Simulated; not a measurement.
Timings for C5H5ClOSi: HF and r²SCAN

C5H5ClOSi (SMILES O=CC1=CC(Cl)=C[SiH2]1) has 13 atoms, and is taken here as neutral and with spin multiplicity 1. A run at the r²SCAN-D4/def2-SVP level (145 basis functions) needed 6.9 s, on 2 threads of an Intel Xeon at 2.5 GHz (Skylake/Cascade Lake). Every run below took under ten seconds.

Neighbour distances include: C–Cl 1.72 Å, Si–C 1.89 Å, C–O 1.21 Å, C–C 1.34 to 1.45 Å. Single points, run with an electronic-structure code. Each run used 2 threads of an Intel Xeon at 2.5 GHz (Skylake/Cascade Lake).

Method     Basis                     Energy (hartree)  HOMO–LUMO gap (eV)  Wall time  Notes
r²SCAN-D4  def2-SVP (145 functions)  −1017.77143       2.51                6.9 s      no search from other starts
HF         STO-3G (53 functions)     −1003.89177       –                   2.1 s

No ratio is drawn from the two times, since the runs differ in settings.

The r²SCAN-D4/def2-SVP run was launched with:
    dft run input.yaml --threads 2 --pin off --max-ram 5220MiB --events-out events.jsonl --progress --plain --runs-dir runs

Each time is the wall time of a single run on a host shared with other jobs, which makes it rough. The times of the program are those of a development build of December 2026. Unless noted, its times include a search for a lower state from other starts. The results hold for the settings shown, and need not be converged.
